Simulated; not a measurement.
# Ga8As7P at 3 levels of theory: results, times and hardware

The system is a periodic cell of composition Ga8As7P. A relaxation of cell and atoms at the r²SCAN level (16 atoms, 4×4×4 k mesh) finished in 6.0 min, on 8 threads of an Arm Neoverse V2. Every run below took under ten minutes.

Starting cell: 16 atoms, space group P1, edges of 6.893, 6.893 and 7.959 Å, angles of 90°, 106.8° and 99.6°, 22.28 Å³ per atom. Relaxations of cell and atoms, computed with an electronic-structure code. Settings: a 4×4×4 k mesh; no spin polarisation. Hardware for each run: 8 threads of an Arm Neoverse V2.

| Method | Basis | Relaxed volume (Å³/atom) | Gap (eV) | Wall time |
| --- | --- | --- | --- | --- |
| PBE | PAW (an earlier set), 420 eV | 23.32 | 0.32 | 2.8 min |
| PBEsol | PAW (an earlier set), 420 eV | 22.31 | 0.58 | 2.7 min |
| r²SCAN | PAW (an earlier set), 500 eV | 22.40 | 1.13 | 6.0 min |

No ratio to PBE is drawn for r²SCAN, since the runs differ in settings.

The r²SCAN run was launched with `dft run input.yaml --threads 8 --pin off --max-ram 22528MiB --backend cpu --events-out ev --progress --plain --runs-dir out`.

Each time is the wall time of a single run on a shared host, where other jobs can slow it. The program was a development build of December 2026, and later builds may differ in speed. Gaps are read on the k mesh, which can miss the band edges. Results belong to these settings; their convergence is not shown here.
